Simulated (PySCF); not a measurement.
# Si2H9O2F at 9 levels of theory: results, times and hardware

Si2H9O2F has 14 atoms, and is taken here as neutral and with spin multiplicity 1. A run at the CCSD(T)/def2-TZVP level (221 basis functions) needed 12 min in PySCF, on 2 threads of an AMD EPYC 9R45 (Zen 5).

Neighbour distances: Si–F 1.89 Å, Si–O 1.68 to 1.76 Å, Si–H 1.48 to 1.54 Å, O–H 0.96 to 1.12 Å. No bond of normal length joins Si2H6OF and H3O, which come within 1.30 Å. The geometry comes from a search for a transition state. Single points, computed with PySCF 2.14.0. Settings: density fitting. Each one ran with 2 threads of an AMD EPYC 9R45 (Zen 5).

| Method | Basis | Energy (hartree) | Correlation energy (hartree) | HOMO–LUMO gap (eV) | Dipole (D) | Wall time | Notes |
| --- | --- | --- | --- | --- | --- | --- | --- |
| PBE-D4 | def2-TZVPP (303 functions) | −834.32763 | – | 5.16 | 3.78 | 20 s |  |
| SVWN5 | def2-TZVPP (303 functions) | −830.81930 | – | 4.99 | 3.72 | 17 s |  |
| r²SCAN-D4 | def2-TZVPP (303 functions) | −834.72375 | – | 5.93 | 3.87 | 39 s |  |
| B3LYP-D4 | def2-TZVPP (303 functions) | −834.95966 | – | 6.85 | 3.84 | 17 s |  |
| PBE0-D4 | def2-TZVPP (303 functions) | −834.38822 | – | 7.29 | 3.85 | 17 s |  |
| ωB97M-V | def2-TZVPP (303 functions) | −834.75335 | – | 11.05 | 3.91 | 1.7 min |  |
| PBE-QIDH | def2-TZVPP (303 functions) | −834.18643 | – | – | – | 18 s | 13 frozen orbitals |
| MP2 | def2-TZVPP (303 functions) | −833.51249 | −1.06093 | – | – | 4.8 s | 13 frozen orbitals |
| CCSD(T) | def2-TZVP (221 functions) | −833.55867 | −1.11258 | – | – | 12 min | 13 frozen orbitals |

With matching settings and hardware, ωB97M-V/def2-TZVPP took about 5.1 times as long as PBE-D4/def2-TZVPP, PBE-QIDH/def2-TZVPP about 0.88 times and MP2/def2-TZVPP about 0.24 times. A ratio under one can come from fewer iterations or a quieter host. No ratio to PBE-D4/def2-TZVPP is drawn for CCSD(T)/def2-TZVP, since the runs differ in settings.

The CCSD(T)/def2-TZVP run was launched with `python input.py`.

Each time is the wall time of a single run on a shared host, where other jobs can slow it. The results hold for the settings shown, and need not be converged.
